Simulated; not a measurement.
# What BLYP and CCSD(T) cost for SiI2F2

SiI2F2 (SMILES F[Si](F)(I)I) has 5 atoms, and is taken here as neutral and with spin multiplicity 1. A run at the CCSD(T)/def2-TZVPP level (204 basis functions) took 3.0 min, on 4 threads of an Arm Neoverse V1.

Neighbour distances: Si–I 2.40 Å, Si–F 1.58 Å. Single points, run with an electronic-structure code. Settings: core potential. Hardware for each run: 4 threads of an Arm Neoverse V1.

| Method | Basis | Energy (hartree) | Correlation energy (hartree) | HOMO–LUMO gap (eV) | Dipole (D) | Wall time | Notes |
| --- | --- | --- | --- | --- | --- | --- | --- |
| BLYP-D4 | def2-TZVPP (204 functions) | −1084.80518 | – | 4.42 | – | 1.7 s |  |
| revPBE-D4 | def2-TZVPP (204 functions) | −1084.87778 | – | 4.56 | – | 1.6 s |  |
| B97M-V | def2-TZVPP (204 functions) | −1084.73975 | – | 5.17 | – | 6.5 s |  |
| r²SCAN-D4 | def2-TZVPP (204 functions) | −1085.04904 | – | 5.09 | 1.09 | 3.9 s | also forces |
| HSE06-D4 | def2-TZVPP (204 functions) | −1084.62314 | – | 5.72 | – | 3.1 s |  |
| PBE0-D4 | def2-TZVPP (204 functions) | −1084.64052 | – | 6.48 | – | 2.8 s |  |
| r²SCANh-D4 | def2-TZVPP (204 functions) | −1085.01632 | – | 5.78 | – | 4.6 s |  |
| B2PLYP | def2-TZVPP (204 functions) | −1084.36390 | – | – | – | 4.7 s | 15 frozen orbitals |
| MP2 | def2-QZVPP (348 functions) | −1083.48056 | −2.00039 | – | – | 12 s | 15 frozen orbitals |
| RPA@PBE | def2-TZVPP (204 functions) | −1083.51969 | −2.12504 | – | – | 5.0 s | 15 frozen orbitals |
| CCSD(T) | def2-TZVPP (204 functions) | −1083.03753 | −1.57906 | – | – | 3.0 min | 15 frozen orbitals |

On like hardware and at like settings, B2PLYP/def2-TZVPP took about 2.8 times as long as BLYP-D4/def2-TZVPP, RPA@PBE/def2-TZVPP about 2.9 times and CCSD(T)/def2-TZVPP about 110 times. No ratio to BLYP-D4/def2-TZVPP is drawn for r²SCAN-D4/def2-TZVPP or MP2/def2-QZVPP, since the runs differ in settings.

The CCSD(T)/def2-TZVPP run was launched with `dft run in.yaml --threads 4 --pin off --events-out ev --progress --plain --max-ram 10444MiB`.

Times are wall-clock times, each measured once on a host shared with other jobs, which makes it rough. The times of the program are those of a development build of December 2026. Unless noted, its times include a search for a lower state from other starts. Results belong to these settings; their convergence is not shown here.
